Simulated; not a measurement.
# How long does CCSD(T) take for CH7AsOSi?

CH7AsOSi (SMILES C[SiH2][AsH]O) has 11 atoms, and is taken here as neutral and with spin multiplicity 1. A run at the CCSD(T)/def2-TZVPP level (250 basis functions) needed 3.1 min, on 4 threads of an Arm Neoverse V1. Every run below took under five minutes.

Neighbour distances include: Si–As 2.37 Å, As–O 1.82 Å, Si–C 1.87 Å, As–H 1.53 Å. Single points, computed with an electronic-structure code. Each run used 4 threads of an Arm Neoverse V1.

| Method | Basis | Energy (hartree) | Correlation energy (hartree) | HOMO–LUMO gap (eV) | Dipole (D) | Wall time | Notes |
| --- | --- | --- | --- | --- | --- | --- | --- |
| PBE-D4 | def2-TZVPP (250 functions) | −2642.36567 | – | 4.30 | 0.25 | 2.7 s | also forces |
| r²SCAN-D4 | def2-TZVPP (250 functions) | −2642.88974 | – | 4.79 | 0.20 | 5.0 s | also forces |
| B3LYP-D4 | def2-TZVPP (250 functions) | −2643.07155 | – | 5.84 | 0.18 | 5.5 s | also forces |
| PBE0-D4 | def2-TZVPP (250 functions) | −2642.46689 | – | 6.28 | – | 3.3 s |  |
| ωB97X-V | def2-TZVPP (250 functions) | −2642.69754 | – | 10.57 | – | 9.0 s |  |
| B2PLYP | def2-TZVPP (250 functions) | −2642.40134 | – | – | – | 6.5 s | 16 frozen orbitals |
| MP2 | def2-QZVPP (483 functions) | −2641.21903 | −1.14398 | – | – | 26 s | 16 frozen orbitals |
| CCSD(T) | def2-TZVPP (250 functions) | −2640.90766 | −0.89282 | – | – | 3.1 min | 16 frozen orbitals |

With matching settings and hardware, r²SCAN-D4/def2-TZVPP took about 1.9 times as long as PBE-D4/def2-TZVPP, and B3LYP-D4/def2-TZVPP about 2.1 times. No ratio to PBE-D4/def2-TZVPP is drawn for the other higher levels, since the runs differ in settings.

The CCSD(T)/def2-TZVPP run was launched with `dft run in.yaml --threads 4 --pin off --events-out ev --progress --plain --max-ram 10444MiB`.

Times are wall-clock times, each measured once on a host shared with other jobs, which makes it rough. The program was a development build of December 2026, and later builds may differ in speed. Unless noted, its times include a search for a lower state from other starts. The results hold for the settings shown, and need not be converged.
